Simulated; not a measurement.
# How long does r²SCAN take for Zn36CO35?

The system is a supercell of composition Zn36CO35 with a charge of −1 per cell. A run at the r²SCAN level (72 atoms, 2×2×2 shifted k mesh) took 15 s, on one NVIDIA H100 GPU and 4 threads of an AMD EPYC 7R13 (Zen 3). Every run below took under a minute.

Cell: 72 atoms, edges of 9.840, 9.840 and 10.588 Å, angles of 90°, 90° and 120°, 12.33 Å³ per atom. Single points with forces, computed with an electronic-structure code. Settings: spin-polarised; total moment held. Each one ran with one NVIDIA H100 GPU and 4 threads of an AMD EPYC 7R13 (Zen 3).

| Method | Basis | k mesh | Gap (eV) | Largest force (eV/Å) | Net moment (μB) | Wall time | Notes |
| --- | --- | --- | --- | --- | --- | --- | --- |
| PBE | PAW (an earlier set), 420 eV | 1×1×1 | 0.02 | 0.006 | 1.00 | 4.7 s | started from an earlier run |
| r²SCAN | PAW (an earlier set), 500 eV | 2×2×2 shifted | 0.44 | 1.061 | 1.00 | 15 s |  |

No cost ratio is given, since the runs differ in settings.

Times are wall-clock times, each measured once on a host shared with other jobs, which makes it rough. Other jobs may have used the GPU too. The program was a development build of December 2026, and later builds may differ in speed. With spin, its times can include a search for a lower state. Gaps lie between the cell's highest filled and lowest empty level on the k mesh. The 1×1×1 mesh is coarse, and a denser one would cost more. The results hold for the settings shown, and need not be converged.
